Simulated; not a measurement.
What PBE and HSE06 cost for Zr27HO54F

The system is a slab of composition Zr27HO54F. A run at the HSE06-D3(BJ) level (83 atoms, 1×1×1 k mesh) took 14 s, on one NVIDIA H100 GPU and 4 threads of an AMD EPYC 7R13 (Zen 3). Every run below took under a minute.

Cell: 83 atoms, edges of 10.798, 10.798 and 22.847 Å, angles of 90°, 90° and 60°. Single points, run with an electronic-structure code. Settings: a 1×1×1 k mesh; no spin polarisation. Each run used one NVIDIA H100 GPU and 4 threads of an AMD EPYC 7R13 (Zen 3).

Method        Basis        Gap (eV)  Largest force (eV/Å)  Wall time  Notes
PBE           PAW, 420 eV  3.85      0.623                 2.8 s      also forces
r²SCAN        PAW, 500 eV  4.35      0.615                 5.1 s      also forces
HSE06-D3(BJ)  PAW, 420 eV  5.46      –                     14 s

No ratio to PBE is drawn for r²SCAN or HSE06-D3(BJ), since the runs differ in settings. The gap is 1.61 eV wider with HSE06-D3(BJ) than with PBE. The forces show that the atoms are well away from equilibrium.

Times are wall-clock times, each measured once on a shared host, where other jobs can slow it. Other jobs may have used the GPU too. The times of the program are those of a development build of December 2026. Gaps lie between the cell's highest filled and lowest empty level on the k mesh. Results belong to these settings; their convergence is not shown here.
